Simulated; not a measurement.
# What PBE and r²SCAN cost for Ta2VSbO2

The system is a crystal of composition Ta2VSbO2. A run at the r²SCAN level (6 atoms, 12×12×4 k mesh) finished in 45 s, on 1 thread of an Intel Xeon 6975P-C (Granite Rapids). Every run below took under a minute.

Starting cell: 6 atoms, space group P-3m1, edges of 3.717, 3.717 and 7.954 Å, angles of 90°, 90° and 120°, 15.87 Å³ per atom. Relaxation of cell and atoms, computed with an electronic-structure code. Further output: populations. Settings: plane waves to 420 eV with PAW; a 5×5×2 k mesh; spin-polarised. PBE took 31 s on 1 thread of an Intel Xeon 6975P-C (Granite Rapids). Result: relaxed volume 15.66 Å³/atom, no gap, net moment 1.25 μB.

Another cell: 6 atoms, space group P-3m1, edges of 3.101, 3.101 and 9.902 Å, angles of 90°, 90° and 120°, 13.74 Å³ per atom. Single point with forces, stress and populations, computed with an electronic-structure code. Settings: plane waves to 500 eV with PAW; a 12×12×4 k mesh; spin-polarised. r²SCAN took 45 s on 1 thread of an Intel Xeon 6975P-C (Granite Rapids). Result: no gap, pressure −3.0 GPa, largest force 0.275 eV/Å, net moment 2.78 μB.

The r²SCAN run was launched with `dft run input.yaml --threads 1 --pin off --max-ram 2560MiB --backend cpu --events-out ev --progress --plain --runs-dir out`.

Each time is the wall time of a single run on a shared host, where other jobs can slow it. The times of the program are those of a development build of December 2026. With spin, its times can include a search for a lower state. Some runs may not have reached the lowest state. The results hold for the settings shown, and need not be converged.
